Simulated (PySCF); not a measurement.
# What BP86 and PBE0 cost for C3H7

C3H7 has 10 atoms, and is taken here with a charge of +1 and with spin multiplicity 1. A run at the PBE0-D3(BJ)/def2-TZVP level (135 basis functions) finished in 2.6 s in PySCF, on 1 thread of an Arm Neoverse V1. Every run below took under ten seconds.

Neighbour distances: C–C 1.49 to 1.72 Å, C–H 1.09 to 1.29 Å. Single points, run with PySCF 2.14.0 (with in-house routines). Settings: def2-TZVP (135 functions); density fitting. Each run used 1 thread of an Arm Neoverse V1.

| Method | Energy (hartree) | HOMO–LUMO gap (eV) | Wall time |
| --- | --- | --- | --- |
| BP86-D3(BJ) | −118.23460 | 8.06 | 5.5 s |
| HF | −117.39649 | 18.08 | 0.74 s |
| PBE0-D3(BJ) | −118.08700 | 10.65 | 2.6 s |

No ratio to BP86-D3(BJ) is drawn for PBE0-D3(BJ), because of a very short run.

Times are wall-clock times, each measured once on a shared host, where other jobs can slow it. Results belong to these settings; their convergence is not shown here.
